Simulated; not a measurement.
Timings for C2H8O4Si: BLYP, CCSD(T) and more

C2H8O4Si (SMILES CO[Si](O)(O)OC) has 15 atoms, and is taken here as neutral and with spin multiplicity 1. A run at the CCSD(T)/def2-SVP level (142 basis functions) took 40 s, on 4 threads of an Arm Neoverse V1. Every run below took under a minute.

Neighbour distances: Si–O 1.63 Å, C–O 1.41 Å, O–H 0.96 Å, C–H 1.09 Å. Single points, run with an electronic-structure code. Each run used 4 threads of an Arm Neoverse V1.

Method        Basis                       Energy (hartree)  Correlation energy (hartree)  HOMO–LUMO gap (eV)  Dipole (D)  Wall time  Notes
BLYP-D4       def2-TZVPP (340 functions)  −671.71381        –                             6.28                –           4.7 s
revPBE-D4     def2-TZVPP (340 functions)  −671.62198        –                             6.43                –           4.7 s
B97M-V        def2-TZVPP (340 functions)  −671.62372        –                             7.10                –           21 s
r²SCAN-D4     def2-TZVPP (340 functions)  −671.57210        –                             7.38                0.46        10 s       also forces
CAM-B3LYP-D4  def2-TZVPP (340 functions)  −671.67485        –                             11.18               –           8.5 s
HSE06-D4      def2-TZVPP (340 functions)  −671.23013        –                             8.14                –           8.0 s
PBE0-D4       def2-TZVPP (340 functions)  −671.25546        –                             8.91                –           7.5 s
B2PLYP        def2-TZVPP (340 functions)  −671.40690        –                             –                   –           15 s       11 frozen orbitals
MP2           def2-TZVPP (340 functions)  −670.57867        −1.41041                      –                   –           10 s       11 frozen orbitals
RPA@PBE       def2-TZVPP (340 functions)  −671.30054        −2.21516                      –                   –           15 s       11 frozen orbitals
CCSD(T)       def2-SVP (142 functions)    −669.76072        −1.18588                      –                   –           40 s       11 frozen orbitals

On like hardware and at like settings, B2PLYP/def2-TZVPP took about 3.2 times as long as BLYP-D4/def2-TZVPP, MP2/def2-TZVPP about 2.1 times and RPA@PBE/def2-TZVPP about 3.2 times. No ratio to BLYP-D4/def2-TZVPP is drawn for r²SCAN-D4/def2-TZVPP or CCSD(T)/def2-SVP, since the runs differ in settings.

The CCSD(T)/def2-SVP run was launched with:
    dft run in.yaml --threads 4 --pin off --events-out ev --progress --plain --max-ram 11315MiB

Times are wall-clock times, each measured once on a host shared with other jobs, which makes it rough. The times of the program are those of a development build of December 2026. Unless noted, its times include a search for a lower state from other starts. Results belong to these settings; their convergence is not shown here.
